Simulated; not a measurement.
# BaYAgTe3: results and run times by method

The system is a crystal of composition BaYAgTe3. A run at the r²SCAN level (6 atoms, 6×6×8 k mesh) finished in 37 s, on 1 thread of an Intel Xeon 6975P-C (Granite Rapids).

Starting cell: 6 atoms, space group P-6m2, edges of 5.706, 5.706 and 7.172 Å, angles of 90°, 90° and 120°, 33.70 Å³ per atom. Relaxation of cell and atoms, computed with an electronic-structure code. Settings: plane waves to 420 eV with PAW; a 3×3×3 k mesh; no spin polarisation. PBE took 67 s on 1 thread of an Intel Xeon 6975P-C (Granite Rapids). Result: relaxed volume 58.73 Å³/atom, no gap.

Another cell: 6 atoms, space group P-6m2, edges of 7.753, 7.753 and 4.110 Å, angles of 90°, 90° and 120°, 35.66 Å³ per atom. Single point with forces and stress, computed with an electronic-structure code. Settings: plane waves to 500 eV with PAW; a 6×6×8 k mesh; no spin polarisation. r²SCAN took 37 s on 1 thread of an Intel Xeon 6975P-C (Granite Rapids). Result: no gap, pressure −0.1 GPa, largest force 0.073 eV/Å.

The r²SCAN run was launched with `dft run input.yaml --threads 1 --pin off --max-ram 2560MiB --backend cpu --events-out ev --progress --plain --runs-dir out`.

Each time is the wall time of a single run on a host shared with other jobs, which makes it rough. The times of the program are those of a development build of December 2026. Results belong to these settings; their convergence is not shown here.
